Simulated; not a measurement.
Timings for AsS: PBE, CCSD(T) and more

AsS has 2 atoms, and is taken here as neutral and with spin multiplicity 4, which need not be its ground state. A run at the CCSD(T)/def2-QZVPP level (159 basis functions) finished in 83 s, on 1 thread of an Arm Neoverse V1. Every run below took under five minutes.

Neighbour distances: As–S 2.01 Å. Single points, run with an electronic-structure code. Settings: def2-QZVPP (159 functions). Each one ran with 1 thread of an Arm Neoverse V1.

Method   Energy (hartree)  Correlation energy (hartree)  Wall time  Notes
BLYP     −2634.09676       –                             12 s       unrestricted
PBE      −2633.53778       –                             13 s       unrestricted
B97M-V   −2633.51870       –                             40 s       unrestricted
r²SCAN   −2634.00660       –                             30 s       unrestricted
HF       −2631.75418       –                             29 s       unrestricted
B3LYP    −2634.10022       –                             8.0 s      unrestricted
PBE0     −2633.63278       –                             7.5 s      unrestricted
ωB97M-V  −2633.89355       –                             81 s       unrestricted
B2PLYP   −2633.50678       –                             32 s       19 frozen orbitals; unrestricted
CCSD(T)  −2632.04600       −0.30397                      83 s       19 frozen orbitals; restricted open-shell

No ratio to PBE is drawn for the higher levels, because of different settings or searches for a lower state.

The CCSD(T) run was launched with:
    dft run in.yaml --threads 1 --pin off --events-out ev --progress --plain --max-ram 2393MiB

Each time is the wall time of a single run on a shared host, where other jobs can slow it. The program was a development build of December 2026, and later builds may differ in speed. Unless noted, its times include a search for a lower state from other starts. Results belong to these settings; their convergence is not shown here.
